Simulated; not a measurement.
# C44H42 at 2 levels of theory: results, times and hardware

C44H42 has 86 atoms, and is taken here with a charge of −1 and with spin multiplicity 2. A run at the PBE0-D4/def2-SVP level (826 basis functions) finished in 11 s, on one NVIDIA H100 GPU and 4 threads of an AMD EPYC 7R13 (Zen 3). Every run below took under a minute.

Neighbour distances: C–C 1.53 to 1.56 Å, C–H 1.10 to 1.11 Å. Single points, run with an electronic-structure code. Settings: def2-SVP (826 functions); unrestricted; no search from other starts; density fitting. Each run used one NVIDIA H100 GPU and 4 threads of an AMD EPYC 7R13 (Zen 3).

| Method | Energy (hartree) | Wall time | Notes |
| --- | --- | --- | --- |
| PBE-D4 | −1698.97033 | 8.6 s | started from an earlier run |
| PBE0-D4 | −1699.23910 | 11 s |  |

No cost ratio is given, since the runs differ in settings. The highest filled level lies above zero in at least one run, where the extra charge is then held only by the finite basis.

The PBE0-D4 run was launched with `dft run in.yaml --threads 4 --pin off --events-out ev --progress --plain --max-ram 46080MiB --backend cuda --devices 0, --max-vram 37GiB`.

Times are wall-clock times, each measured once on a shared host, where other jobs can slow it. Other jobs may have used the GPU too. The times of the program are those of a development build of December 2026. The results hold for the settings shown, and need not be converged.
